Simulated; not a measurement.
# How long does HSE06 take for CdZn3O4?

The system is a crystal of composition CdZn3O4. A run at the HSE06 level (8 atoms, 6×6×2 k mesh) needed 3.2 min, on 4 threads of an Arm Neoverse N1.

Cell: 8 atoms, space group P3m1, edges of 3.298, 3.298 and 10.878 Å, angles of 90°, 90° and 120°, 12.81 Å³ per atom. Single points with forces, stress and bands on a path, computed with an electronic-structure code. Settings: no spin polarisation. Hardware for each run: 4 threads of an Arm Neoverse N1.

| Method | Basis | k mesh | Gap (eV) | Pressure (GPa) | Largest force (eV/Å) | Wall time | Notes |
| --- | --- | --- | --- | --- | --- | --- | --- |
| PBE | PAW, 420 eV | 12×12×2 | 0.23 | 5.4 | 0.113 | 21 s |  |
| r²SCAN | PAW, 500 eV | 12×12×2 | 0.59 | 0.0 | 0.005 | 28 s | also fields on a grid |
| HSE06 | PAW, 420 eV | 6×6×2 | 1.70 | 1.2 | 0.313 | 3.2 min |  |
| PBE0 | PAW, 420 eV | 6×6×2 | 2.38 | 1.0 | 0.313 | 3.1 min | also fields on a grid |

No ratio to PBE is drawn for r²SCAN, HSE06 or PBE0, since the runs differ in settings.

Starting cell: 8 atoms, space group P3m1, edges of 3.347, 3.347 and 11.015 Å, angles of 90°, 90° and 120°, 13.36 Å³ per atom. Relaxations of cell and atoms, run with an electronic-structure code. Settings: a 12×12×2 k mesh; no spin polarisation. Each run used 4 threads of an Arm Neoverse V1.

| Method | Basis | Relaxed volume (Å³/atom) | Gap (eV) | Wall time |
| --- | --- | --- | --- | --- |
| PBEsol | PAW, 420 eV | 12.74 | 0.13 | 37 s |
| r²SCAN | PAW, 500 eV | 12.81 | 0.59 | 77 s |

No ratio is drawn from the two times, since the runs differ in settings.

The HSE06 run was launched with `dft run input.yaml --threads 4 --pin off --max-ram 5529MiB --backend cpu --events-out ev --progress --plain --runs-dir out`.

Times are wall-clock times, each measured once on a host shared with other jobs, which makes it rough. The times of the program are those of a development build of December 2026. Gaps are read on the k mesh, which can miss the band edges. Results belong to these settings; their convergence is not shown here.
